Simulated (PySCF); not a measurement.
# How long does PBE0 take for C3H9GeP?

C3H9GeP (SMILES C=[C](C)[GeH2][PH2]) has 14 atoms, and is taken here as neutral and with spin multiplicity 1. A TDDFT calculation at the PBE0/def2-SVPD level (194 basis functions) finished in 27 s in PySCF, on 1 thread of an Arm Neoverse V1.

Neighbour distances include: Ge–P 2.31 Å, Ge–C 1.97 Å, C–C 1.32 to 1.49 Å, Ge–H 1.51 to 1.52 Å. TDDFT calculation with polarisability, computed with PySCF 2.14.0 (with in-house routines). Settings: def2-SVPD (194 functions); density fitting. PBE0 (6 singlets and 2 triplets) took 27 s on 1 thread of an Arm Neoverse V1. Result: lowest singlet excitation 6.28 eV, HOMO–LUMO gap 7.13 eV.

Another geometry was used too. Neighbour distances include: Ge–P 2.33 Å, Ge–C 1.95 Å, C–C 1.34 to 1.50 Å, Ge–H 1.54 Å. TDDFT calculation with polarisability, computed with PySCF 2.14.0 (with in-house routines). Settings: def2-SVPD (194 functions); density fitting; continuum solvent, benzene. CAM-B3LYP (6 singlets) took 85 s on 1 thread of an AMD EPYC. Result: lowest singlet excitation 6.35 eV, HOMO–LUMO gap 9.25 eV.

Each time is the wall time of a single run on a host shared with other jobs, which makes it rough. The results hold for the settings shown, and need not be converged.
